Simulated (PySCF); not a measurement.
# C4H5N at 3 levels of theory: results, times and hardware

C4H5N (SMILES C=CC1C=N1) has 10 atoms, and is taken here as neutral and with spin multiplicity 1. A run at the M06-2X/def2-TZVP level (185 basis functions) took 21 s in PySCF, on 1 thread of an Intel Xeon Platinum 8259CL (Cascade Lake). Every run below took under a minute.

Neighbour distances: C–N 1.25 to 1.53 Å, C–C 1.34 to 1.47 Å, C–H 1.09 to 1.10 Å. Single points, computed with PySCF 2.14.0 (with in-house routines). Settings: density fitting. Each one ran with 1 thread of an Intel Xeon Platinum 8259CL (Cascade Lake).
- LDA (pcseg-1, 95 functions): 9.2 s; energy −208.15396 hartree, HOMO–LUMO gap 3.85 eV, dipole 2.13 D
- TPSS-D3(BJ) (pcseg-2, 220 functions): 45 s; energy −210.20586 hartree, HOMO–LUMO gap 4.06 eV, dipole 2.05 D
- M06-2X (def2-TZVP, 185 functions): 21 s; energy −210.06709 hartree, HOMO–LUMO gap 8.25 eV, dipole 2.10 D

No ratio to LDA/pcseg-1 is drawn for TPSS-D3(BJ)/pcseg-2 or M06-2X/def2-TZVP, since the runs differ in settings.

Times are wall-clock times, each measured once on a host shared with other jobs, which makes it rough. Results belong to these settings; their convergence is not shown here.
